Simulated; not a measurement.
CH4GaIN2 at 11 levels of theory: results, times and hardware

CH4GaIN2 (SMILES N=C(I)[NH][GaH2]) has 9 atoms, and is taken here as neutral and with spin multiplicity 1. A run at the CCSD(T)/def2-TZVPP level (247 basis functions) needed 6.8 min, on 4 threads of an Arm Neoverse V1. Every run below took under ten minutes.

Neighbour distances include: C–I 2.14 Å, Ga–N 1.86 Å, C–N 1.25 to 1.37 Å, Ga–H 1.55 Å. Single points, computed with an electronic-structure code. Settings: core potential. Hardware for each run: 4 threads of an Arm Neoverse V1.

Method     Basis                       Energy (hartree)  Correlation energy (hartree)  HOMO–LUMO gap (eV)  Dipole (D)  Wall time  Notes
LDA        def2-TZVPP (247 functions)  −2367.94637       –                             3.23                –           2.4 s
revPBE-D4  def2-TZVPP (247 functions)  −2372.52212       –                             3.42                –           3.1 s
B97M-V     def2-TZVPP (247 functions)  −2372.23809       –                             3.78                –           11 s
r²SCAN-D4  def2-TZVPP (247 functions)  −2372.66316       –                             3.89                3.95        7.5 s      also forces
HSE06-D4   def2-TZVPP (247 functions)  −2372.21990       –                             4.60                –           5.5 s
LC-ωPBE    def2-TZVPP (247 functions)  −2372.31957       –                             10.04               –           3.7 s
PBE0-D4    def2-TZVPP (247 functions)  −2372.23001       –                             5.35                –           4.5 s
B2PLYP     def2-TZVPP (247 functions)  −2371.98582       –                             –                   –           9.0 s      16 frozen orbitals
MP2        def2-QZVPP (462 functions)  −2370.86030       −1.75636                      –                   –           30 s       16 frozen orbitals
RPA@PBE    def2-TZVPP (247 functions)  −2370.84449       −1.86764                      –                   –           8.5 s      16 frozen orbitals
CCSD(T)    def2-TZVPP (247 functions)  −2370.38245       −1.32743                      –                   –           6.8 min    16 frozen orbitals

At the same numerical settings on the same kind of machine, B2PLYP/def2-TZVPP took about 3.7 times as long as LDA/def2-TZVPP, RPA@PBE/def2-TZVPP about 3.5 times and CCSD(T)/def2-TZVPP about 170 times. No ratio to LDA/def2-TZVPP is drawn for r²SCAN-D4/def2-TZVPP or MP2/def2-QZVPP, since the runs differ in settings.

The CCSD(T)/def2-TZVPP run was launched with:
    dft run in.yaml --threads 4 --pin off --events-out ev --progress --plain --max-ram 10444MiB

Times are wall-clock times, each measured once on a shared host, where other jobs can slow it. The times of the program are those of a development build of December 2026. Unless noted, its times include a search for a lower state from other starts. The results hold for the settings shown, and need not be converged.
